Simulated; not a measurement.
# How long does r²SCAN take for GeSiNH8?

GeSiNH8 has 11 atoms, and is taken here with a charge of +1 and with spin multiplicity 1. A run at the r²SCAN-D4/def2-SVP level (104 basis functions) took 8.8 s, on 2 threads of an Intel Xeon at 2.5 GHz (Skylake/Cascade Lake). Every run below took under ten seconds.

Neighbour distances: Ge–N 2.19 Å, Ge–H 1.61 Å, Si–H 1.45 to 1.58 Å, N–H 1.02 Å. No bond of normal length joins GeNH4 and SiH4, which come within 2.06 Å. Single points, computed with an electronic-structure code. Each run used 2 threads of an Intel Xeon at 2.5 GHz (Skylake/Cascade Lake).

| Method | Basis | Energy (hartree) | Wall time | Notes |
| --- | --- | --- | --- | --- |
| r²SCAN-D4 | def2-SVP (104 functions) | −2425.31690 | 8.8 s | no search from other starts |
| HF | STO-3G (40 functions) | −2395.54934 | 2.1 s |  |

No cost ratio is given, since the runs differ in settings. A busy host probably lengthened the run of HF/STO-3G.

The r²SCAN-D4/def2-SVP run was launched with `dft run input.yaml --threads 2 --pin off --max-ram 4350MiB --events-out events.jsonl --progress --plain --runs-dir runs`.

Times are wall-clock times, each measured once on a shared host, where other jobs can slow it. The program was a development build of December 2026, and later builds may differ in speed. Unless noted, its times include a search for a lower state from other starts. The results hold for the settings shown, and need not be converged.
